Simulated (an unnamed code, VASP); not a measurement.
Mo16HS32: results and run times by method

The system is a slab of composition Mo16HS32. A run at the HSE06 level (49 atoms, 1×1×1 k mesh) finished in 58 s in the unnamed code, on one NVIDIA GB300 GPU and 8 threads of an Arm Neoverse V2.

Cell: 49 atoms, edges of 12.562, 12.562 and 18.000 Å, angles of 90°, 90° and 120°. Single points with forces, populations and analysis of states, computed with the unnamed code. Settings: a 1×1×1 k mesh; spin-polarised. Each one ran with one NVIDIA GB300 GPU and 8 threads of an Arm Neoverse V2.

Method  Basis        Gap (eV)  Largest force (eV/Å)  Net moment (μB)  Wall time
r²SCAN  PAW, 500 eV  0.74      0.616                 1.00             16 s
HSE06   PAW, 420 eV  –         0.747                 –                58 s

No ratio is drawn from the two times, since the runs differ in settings. At one k point in this cell, the results of HSE06 may be off. The forces show that the atoms are well away from equilibrium.

The cell is the same as above. Single points with forces, stress and populations, run with VASP 6.6.1. Settings: a 1×1×1 k mesh; spin-polarised. Each one ran with one NVIDIA H100 GPU and 4 MPI ranks on an AMD EPYC 7R13 (Zen 3).

Method  Basis                      Gap (eV)  Largest force (eV/Å)  Net moment (μB)  Notes
PBEsol  PAW (H, Mo_sv, S), 400 eV  –         0.047                 0.95             also fields on a grid
r²SCAN  PAW (H, Mo_sv, S), 440 eV  0.76      0.633                 1.00

r²SCAN includes a first step with PBE.

The HSE06 run was launched with:
    dft run in.yaml --threads 8 --pin off --max-ram 118750MiB --runs-dir r --events-out ev --progress --plain --backend cuda --devices 0,

Times are wall-clock times, each measured once on a shared host, where other jobs can slow it. Other jobs may have used the GPU too. The unnamed code was a development build of December 2026, and later builds may differ in speed. With spin, its times can include a search for a lower state. Gaps lie between the cell's highest filled and lowest empty level on the k mesh. Results belong to these settings; their convergence is not shown here.
